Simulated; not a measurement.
How long does r²SCAN take for AlSnSiH5ClF?

AlSnSiH5ClF has 10 atoms, and is taken here as neutral and with spin multiplicity 1. A run at the r²SCAN-D4/def2-SVP level (119 basis functions) needed 2.0 s, on 2 threads of an Intel Xeon 6975P-C (Granite Rapids). Every run below took under ten seconds.

Neighbour distances include: Sn–Cl 2.51 Å, Al–Cl 2.18 Å, Al–Si 2.47 Å, Al–F 1.65 Å. Single points, run with an electronic-structure code. Each one ran with 2 threads of an Intel Xeon 6975P-C (Granite Rapids).

Method     Basis                     Energy (hartree)  HOMO–LUMO gap (eV)  Wall time  Notes
r²SCAN-D4  def2-SVP (119 functions)  −1308.92960       3.05                2.0 s      no search from other starts; core potential
HF         STO-3G (64 functions)     −7043.50307       –                   0.60 s

No cost ratio is given, since the runs differ in settings.

The r²SCAN-D4/def2-SVP run was launched with:
    dft run input.yaml --threads 2 --pin off --max-ram 4350MiB --events-out events.jsonl --progress --plain --runs-dir runs

Times are wall-clock times, each measured once on a shared host, where other jobs can slow it. The program was a development build of December 2026, and later builds may differ in speed. Unless noted, its times include a search for a lower state from other starts. Results belong to these settings; their convergence is not shown here.
